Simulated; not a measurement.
# What PBE and CCSD(T) cost for CH4ClISi

CH4ClISi (SMILES Cl[SiH2]CI) has 8 atoms, and is taken here as neutral and with spin multiplicity 1. A run at the CCSD(T)/def2-TZVPP level (221 basis functions) needed 74 s, on 4 threads of an Intel Xeon Platinum 8488C (Sapphire Rapids). Every run below took under five minutes.

Neighbour distances include: C–I 2.14 Å, Si–Cl 2.05 Å, Si–C 1.87 Å, Si–H 1.48 Å. Single points, run with an electronic-structure code. Settings: core potential. Hardware for each run: 4 threads of an Intel Xeon Platinum 8488C (Sapphire Rapids).

| Method | Basis | Energy (hartree) | Correlation energy (hartree) | HOMO–LUMO gap (eV) | Dipole (D) | Wall time | Notes |
| --- | --- | --- | --- | --- | --- | --- | --- |
| PBE-D4 | def2-TZVPP (221 functions) | −1087.60363 | – | 4.14 | 1.86 | 1.6 s | also forces |
| r²SCAN-D4 | def2-TZVPP (221 functions) | −1088.04265 | – | 4.61 | 1.98 | 2.6 s | also forces |
| PBE0-D4 | def2-TZVPP (221 functions) | −1087.70347 | – | 6.17 | – | 2.1 s |  |
| ωB97M-V | def2-TZVPP (221 functions) | −1087.92041 | – | 10.25 | 1.93 | 7.0 s | also forces |
| ωB97X-V | def2-TZVPP (221 functions) | −1087.87103 | – | 10.54 | – | 4.6 s |  |
| B2PLYP | def2-TZVPP (221 functions) | −1087.54994 | – | – | – | 5.5 s | 15 frozen orbitals |
| MP2 | def2-QZVPP (399 functions) | −1086.60786 | −1.19705 | – | – | 11 s | 15 frozen orbitals |
| CCSD(T) | def2-TZVPP (221 functions) | −1086.41504 | −1.02930 | – | – | 74 s | 15 frozen orbitals |

At the same numerical settings on the same kind of machine, r²SCAN-D4/def2-TZVPP took about 1.6 times as long as PBE-D4/def2-TZVPP, and ωB97M-V/def2-TZVPP about 4.5 times. No ratio to PBE-D4/def2-TZVPP is drawn for the other higher levels, since the runs differ in settings.

The CCSD(T)/def2-TZVPP run was launched with `dft run in.yaml --threads 4 --pin off --events-out ev --progress --plain --max-ram 10444MiB`.

Each time is the wall time of a single run on a host shared with other jobs, which makes it rough. The program was a development build of December 2026, and later builds may differ in speed. Unless noted, its times include a search for a lower state from other starts. Results belong to these settings; their convergence is not shown here.
